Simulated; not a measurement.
# The cost of calculations on C2N3

The system is a crystal of composition C2N3. A run at the r²SCAN level (10 atoms, 4×4×6 k mesh) finished in 87 s, on 1 thread of an AMD EPYC (Zen 3). Every run below took under five minutes.

Starting cell: 10 atoms, space group Cmmm, edges of 6.522, 6.522 and 3.200 Å, angles of 90°, 90° and 108.7°, 12.89 Å³ per atom. Relaxation of cell and atoms, run with an electronic-structure code. Settings: plane waves to 420 eV with PAW; a 3×3×5 k mesh; no spin polarisation. PBE took 94 s on 1 thread of an AMD EPYC (Zen 3). Result: relaxed volume 21.14 Å³/atom, gap 1.26 eV.

Another cell: 10 atoms, space group Cmmm, edges of 9.511, 9.511 and 5.875 Å, angles of 90°, 90° and 115.8°, 47.85 Å³ per atom. Single point with forces and stress, run with an electronic-structure code. Settings: plane waves to 500 eV with PAW; a 4×4×6 k mesh; no spin polarisation. r²SCAN took 87 s on 1 thread of an AMD EPYC (Zen 3). Result: gap 1.91 eV, pressure −0.8 GPa, largest force 1.078 eV/Å.

The forces show that the atoms are well away from equilibrium.

The r²SCAN run was launched with `dft run input.yaml --threads 1 --pin off --max-ram 2560MiB --backend cpu --events-out ev --progress --plain --runs-dir out`.

Each time is the wall time of a single run on a shared host, where other jobs can slow it. The program was a development build of December 2026, and later builds may differ in speed. Gaps are read on the k mesh, which can miss the band edges. The results hold for the settings shown, and need not be converged.
